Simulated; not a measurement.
# CH6BrNSi3: results and run times by method

CH6BrNSi3 (SMILES N#C[Si]([SiH3])([SiH3])Br) has 12 atoms, and is taken here as neutral and with spin multiplicity 1. A run at the CCSD(T)/def2-SVP level (144 basis functions) needed 63 s, on 2 threads of an Intel Xeon at 2.5 GHz (Skylake/Cascade Lake).

Neighbour distances include: Si–Br 2.26 Å, Si–Si 2.36 Å, Si–C 1.87 Å, C–N 1.16 Å. Single points, run with an electronic-structure code. Hardware for each run: 2 threads of an Intel Xeon at 2.5 GHz (Skylake/Cascade Lake).

| Method | Basis | Energy (hartree) | Correlation energy (hartree) | Wall time | Notes |
| --- | --- | --- | --- | --- | --- |
| MP2 | def2-TZVPP (320 functions) | −3536.11709 | −0.97650 | 38 s | 26 frozen orbitals |
| CCSD(T) | def2-SVP (144 functions) | −3535.29382 | −0.88883 | 63 s | 26 frozen orbitals |

No cost ratio is given, since the runs differ in settings.

Another geometry was used too. Neighbour distances include: Si–Br 2.29 Å, Si–Si 2.34 Å, Si–C 1.87 Å, C–N 1.15 Å. Single point, run with an electronic-structure code. Settings: def2-SVP (144 functions); no search from other starts. r²SCAN-D4 took 5.7 s on 2 threads of an Intel Xeon at 2.5 GHz (Skylake/Cascade Lake). Result: energy −3538.32780 hartree, HOMO–LUMO gap 4.83 eV.

The CCSD(T)/def2-SVP run was launched with `dft run input.yaml --threads 2 --pin off --max-ram 5220MiB --events-out events.jsonl --progress --plain --runs-dir runs`.

Times are wall-clock times, each measured once on a shared host, where other jobs can slow it. The times of the program are those of a development build of December 2026. Unless noted, its times include a search for a lower state from other starts. The results hold for the settings shown, and need not be converged.
